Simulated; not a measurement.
CH3BClLi: results and run times by method

CH3BClLi has 7 atoms, and is taken here as neutral and with spin multiplicity 3, which need not be its ground state. A run at the PBE0/def2-TZVPD level (164 basis functions) needed 11 s, on 2 threads of an Arm Neoverse V1. Every run below took under a minute.

Neighbour distances include: B–Cl 1.92 Å, Li–Cl 2.25 Å, B–C 1.46 Å, Li–C 2.06 Å. Single point, computed with an electronic-structure code. Settings: def2-TZVPD (164 functions); unrestricted. PBE0 took 11 s on 2 threads of an Arm Neoverse V1. Result: energy −532.18289 hartree.

Another geometry was used too. Neighbour distances include: B–Cl 1.83 Å, Li–Cl 2.21 Å, B–C 1.45 Å, Li–C 2.10 Å. Single point, computed with an electronic-structure code. Settings: def2-SVP (70 functions); unrestricted; no search from other starts. r²SCAN-D4 took 2.4 s on 2 threads of an Arm Neoverse V1. Result: energy −532.13168 hartree.

The PBE0/def2-TZVPD run was launched with:
    dft run input.yaml --threads 2 --pin off --max-ram 4350MiB --events-out events.jsonl --progress --plain --runs-dir runs

Times are wall-clock times, each measured once on a host shared with other jobs, which makes it rough. The program was a development build of December 2026, and later builds may differ in speed. Unless noted, its times include a search for a lower state from other starts. The results hold for the settings shown, and need not be converged.
